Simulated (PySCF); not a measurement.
C6H10OSi2 at 2 levels of theory: results, times and hardware

C6H10OSi2 (SMILES CC#C[SiH2]C#C[SiH2]OC) has 19 atoms, and is taken here as neutral and with spin multiplicity 1. An NMR calculation at the PBE0/pcSseg-1 level (217 basis functions) took 68 s in PySCF, on 1 thread of an Arm Neoverse N1.

Neighbour distances include: Si–O 1.66 Å, Si–C 1.82 to 1.84 Å, C–O 1.40 Å, C–C 1.22 to 1.45 Å. NMR calculations, run with PySCF 2.14.0 (with in-house routines). Settings: pcSseg-1 (217 functions); density fitting. Each one ran with 1 thread of an Arm Neoverse N1.

Method    Mean C shielding (ppm)  Mean H shielding (ppm)  HOMO–LUMO gap (eV)  Wall time  Notes
PBE0      103.5                   27.57                   6.86                68 s       continuum solvent, dimethylsulfoxide
mPW1PW91  103.2                   27.77                   6.97                65 s

No cost ratio is given, since the runs differ in settings.

Each time is the wall time of a single run on a shared host, where other jobs can slow it. The results hold for the settings shown, and need not be converged.
